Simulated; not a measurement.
# C2H9B3 at 2 levels of theory: results, times and hardware

C2H9B3 (SMILES BCBBC) has 14 atoms, and is taken here as neutral and with spin multiplicity 1. A run at the r²SCAN-D4/def2-SVP level (115 basis functions) took 2.3 s, on 2 threads of an Arm Neoverse V1.

Neighbour distances: B–C 1.56 to 1.59 Å, B–B 1.63 Å, C–H 1.09 Å, B–H 1.17 to 1.18 Å. Single points, computed with an electronic-structure code. Each one ran with 2 threads of an Arm Neoverse V1.

| Method | Basis | Energy (hartree) | Wall time | Notes |
| --- | --- | --- | --- | --- |
| r²SCAN-D4 | def2-SVP (115 functions) | −155.88811 | 2.3 s | no search from other starts |
| HF | STO-3G (34 functions) | −153.14327 | 0.16 s |  |

No ratio is drawn from the two times, since the runs differ in settings.

The r²SCAN-D4/def2-SVP run was launched with `dft run input.yaml --threads 2 --pin off --max-ram 4350MiB --events-out events.jsonl --progress --plain --runs-dir runs`.

Times are wall-clock times, each measured once on a shared host, where other jobs can slow it. The program was a development build of December 2026, and later builds may differ in speed. Unless noted, its times include a search for a lower state from other starts. The results hold for the settings shown, and need not be converged.
